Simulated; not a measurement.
# How long does CCSD(T) take for C5H9GeN?

C5H9GeN (SMILES Cc1cc[n]([GeH3])c1) has 16 atoms, and is taken here as neutral and with spin multiplicity 1. A run at the CCSD(T)/def2-SVP level (161 basis functions) needed 4.8 min, on 2 threads of an AMD EPYC (Zen 3).

Neighbour distances include: Ge–N 1.88 Å, C–N 1.39 Å, C–C 1.39 to 1.50 Å, Ge–H 1.55 Å. Single points, computed with an electronic-structure code. Each one ran with 2 threads of an AMD EPYC (Zen 3).
- MP2 (def2-TZVPP, 360 functions; 15 frozen orbitals): 67 s; energy −2325.75498 hartree, correlation energy −1.28389 hartree
- CCSD(T) (def2-SVP, 161 functions; 15 frozen orbitals): 4.8 min; energy −2325.10124 hartree, correlation energy −1.16442 hartree

No cost ratio is given, since the runs differ in settings.

Another geometry was used too. Neighbour distances include: Ge–N 1.83 Å, C–N 1.37 Å, C–C 1.36 to 1.49 Å, Ge–H 1.49 to 1.50 Å. Single point, run with an electronic-structure code. Settings: def2-SVP (161 functions); no search from other starts. r²SCAN-D4 took 9.0 s on 2 threads of an AMD EPYC (Zen 3). Result: energy −2327.09661 hartree, HOMO–LUMO gap 5.13 eV.

The CCSD(T)/def2-SVP run was launched with `dft run input.yaml --threads 2 --pin off --max-ram 5220MiB --events-out events.jsonl --progress --plain --runs-dir runs`.

Each time is the wall time of a single run on a host shared with other jobs, which makes it rough. The times of the program are those of a development build of December 2026. Unless noted, its times include a search for a lower state from other starts. Results belong to these settings; their convergence is not shown here.
